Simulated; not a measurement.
# The cost of calculations on CH7BGeO

CH7BGeO (SMILES BO[CH2][GeH3]) has 11 atoms, and is taken here as neutral and with spin multiplicity 1. A run at the CCSD(T)/def2-TZVPP level (239 basis functions) finished in 2.9 min, on 4 threads of an Arm Neoverse V1. Every run below took under five minutes.

Neighbour distances include: Ge–C 1.97 Å, C–O 1.42 Å, B–O 1.34 Å, Ge–H 1.54 Å. Single points, run with an electronic-structure code. Hardware for each run: 4 threads of an Arm Neoverse V1.

| Method | Basis | Energy (hartree) | Correlation energy (hartree) | HOMO–LUMO gap (eV) | Dipole (D) | Wall time | Notes |
| --- | --- | --- | --- | --- | --- | --- | --- |
| PBE-D4 | def2-TZVPP (239 functions) | −2218.95339 | – | 5.61 | 1.48 | 2.5 s | also forces |
| r²SCAN-D4 | def2-TZVPP (239 functions) | −2219.36236 | – | 6.23 | 1.45 | 4.6 s | also forces |
| PBE0-D4 | def2-TZVPP (239 functions) | −2219.02502 | – | 7.85 | – | 3.4 s |  |
| ωB97M-V | def2-TZVPP (239 functions) | −2219.26487 | – | 11.93 | 1.48 | 13 s | also forces |
| ωB97X-V | def2-TZVPP (239 functions) | −2219.22285 | – | 12.32 | – | 8.5 s |  |
| B2PLYP | def2-TZVPP (239 functions) | −2218.96847 | – | – | – | 6.5 s | 12 frozen orbitals |
| MP2 | def2-QZVPP (470 functions) | −2218.05176 | −1.07880 | – | – | 35 s | 12 frozen orbitals |
| CCSD(T) | def2-TZVPP (239 functions) | −2217.76979 | −0.84597 | – | – | 2.9 min | 12 frozen orbitals |

With matching settings and hardware, r²SCAN-D4/def2-TZVPP took about 1.9 times as long as PBE-D4/def2-TZVPP, and ωB97M-V/def2-TZVPP about 5.1 times. No ratio to PBE-D4/def2-TZVPP is drawn for the other higher levels, since the runs differ in settings.

The CCSD(T)/def2-TZVPP run was launched with `dft run in.yaml --threads 4 --pin off --events-out ev --progress --plain --max-ram 10444MiB`.

Times are wall-clock times, each measured once on a host shared with other jobs, which makes it rough. The program was a development build of December 2026, and later builds may differ in speed. Unless noted, its times include a search for a lower state from other starts. The results hold for the settings shown, and need not be converged.
